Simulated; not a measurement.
# What HF and r²SCAN cost for CH6OSiSn

CH6OSiSn (SMILES C[Si](=O)[SnH3]) has 10 atoms, and is taken here as neutral and with spin multiplicity 1. A run at the r²SCAN-D4/def2-SVP level (102 basis functions) took 1.9 s, on 2 threads of an Arm Neoverse V2. Every run below took under ten seconds.

Neighbour distances include: Sn–Si 2.52 Å, Si–O 1.50 Å, Si–C 1.89 Å, Sn–H 1.67 to 1.68 Å. Single points, run with an electronic-structure code. Each run used 2 threads of an Arm Neoverse V2.
- r²SCAN-D4 (def2-SVP, 102 functions; no search from other starts; core potential): 1.9 s; energy −620.51918 hartree
- HF (STO-3G, 52 functions): 0.42 s; energy −6363.61068 hartree

No ratio is drawn from the two times, since the runs differ in settings.

The r²SCAN-D4/def2-SVP run was launched with `dft run input.yaml --threads 2 --pin off --max-ram 4350MiB --events-out events.jsonl --progress --plain --runs-dir runs`.

Each time is the wall time of a single run on a host shared with other jobs, which makes it rough. The times of the program are those of a development build of December 2026. Unless noted, its times include a search for a lower state from other starts. The results hold for the settings shown, and need not be converged.
